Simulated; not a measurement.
# What r²SCAN and CCSD(T) cost for C3H9AlO2

C3H9AlO2 (SMILES CO[CH2][Al]([CH3])[OH]) has 15 atoms, and is taken here as neutral and with spin multiplicity 1. A run at the CCSD(T)/def2-SVP level (133 basis functions) needed 65 s, on 2 threads of an AMD EPYC (Zen 3). Every run below took under five minutes.

Neighbour distances include: Al–O 1.71 Å, Al–C 1.95 to 1.99 Å, C–O 1.39 to 1.42 Å, O–H 0.96 Å. Single points, computed with an electronic-structure code. Each run used 2 threads of an AMD EPYC (Zen 3).
- MP2 (def2-TZVPP, 323 functions; 10 frozen orbitals): 26 s; energy −511.73285 hartree, correlation energy −1.08663 hartree
- CCSD(T) (def2-SVP, 133 functions; 10 frozen orbitals): 65 s; energy −511.18926 hartree, correlation energy −0.94892 hartree

No cost ratio is given, since the runs differ in settings.

Another geometry was used too. Neighbour distances include: Al–O 1.64 Å, Al–C 1.99 to 2.04 Å, C–O 1.38 to 1.43 Å, O–H 0.95 Å. Single point, computed with an electronic-structure code. Settings: def2-SVP (133 functions); no search from other starts. r²SCAN-D4 took 5.7 s on 2 threads of an AMD EPYC (Zen 3). Result: energy −512.18162 hartree, HOMO–LUMO gap 4.74 eV.

The CCSD(T)/def2-SVP run was launched with `dft run input.yaml --threads 2 --pin off --max-ram 5220MiB --events-out events.jsonl --progress --plain --runs-dir runs`.

Times are wall-clock times, each measured once on a host shared with other jobs, which makes it rough. The program was a development build of December 2026, and later builds may differ in speed. Unless noted, its times include a search for a lower state from other starts. The results hold for the settings shown, and need not be converged.
